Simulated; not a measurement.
# CH4KNS: results and run times by method

CH4KNS has 8 atoms, and is taken here as neutral and with spin multiplicity 1. A run at the r²SCAN-D4/def2-SVP level (90 basis functions) needed 1.7 s, on 2 threads of an Arm Neoverse V1.

Neighbour distances include: K–S 2.90 Å, K–N 3.05 Å, C–N 1.25 Å, S–H 1.32 Å. Single points, run with an electronic-structure code. Hardware for each run: 2 threads of an Arm Neoverse V1.

| Method | Basis | Energy (hartree) | Wall time | Notes |
| --- | --- | --- | --- | --- |
| r²SCAN-D4 | def2-SVP (90 functions) | −1093.00711 | 1.7 s | no search from other starts |
| HF | STO-3G (36 functions) | −1079.67038 | 0.16 s |  |

No cost ratio is given, since the runs differ in settings.

The r²SCAN-D4/def2-SVP run was launched with `dft run input.yaml --threads 2 --pin off --max-ram 4350MiB --events-out events.jsonl --progress --plain --runs-dir runs`.

Each time is the wall time of a single run on a shared host, where other jobs can slow it. The times of the program are those of a development build of December 2026. Unless noted, its times include a search for a lower state from other starts. The results hold for the settings shown, and need not be converged.
